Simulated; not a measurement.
# What PBE and CCSD(T) cost for K2H2

K2H2 has 4 atoms, and is taken here with a charge of −1 and with spin multiplicity 2. A run at the CCSD(T)/def2-TZVPD level (90 basis functions) needed 13 s, on 4 threads of an Arm Neoverse N1, building on an earlier run. Every run below took under a minute.

Neighbour distances: K–K 3.59 Å, K–H 2.49 Å. Single points, computed with an electronic-structure code. Settings: def2-TZVPD (90 functions); unrestricted. Hardware for each run: 4 threads of an Arm Neoverse N1.

| Method | Energy (hartree) | Correlation energy (hartree) | Wall time | Notes |
| --- | --- | --- | --- | --- |
| PBE-D4 | −1200.58114 | – | 3.6 s | no search from other starts; started from an earlier run |
| r²SCAN-D4 | −1200.93671 | – | 9.5 s | no search from other starts; started from an earlier run |
| PBE0-D4 | −1200.67408 | – | 26 s |  |
| CCSD(T) | −1199.82591 | −0.41165 | 13 s | 10 frozen orbitals; no search from other starts; started from an earlier run |

No ratio to PBE-D4 is drawn for r²SCAN-D4, PBE0-D4 or CCSD(T), because of different settings or a start from an earlier run. The highest filled level lies above zero in at least one run, where the extra charge is then held only by the finite basis. The T1 diagnostic reaches 0.080, so coupled cluster is less dependable here than usual.

The CCSD(T) run was launched with `dft run in.yaml --threads 4 --pin off --events-out ev --progress --plain --max-ram 3916MiB`.

Each time is the wall time of a single run on a host shared with other jobs, which makes it rough. The program was a development build of December 2026, and later builds may differ in speed. Unless noted, its times include a search for a lower state from other starts. The results hold for the settings shown, and need not be converged.
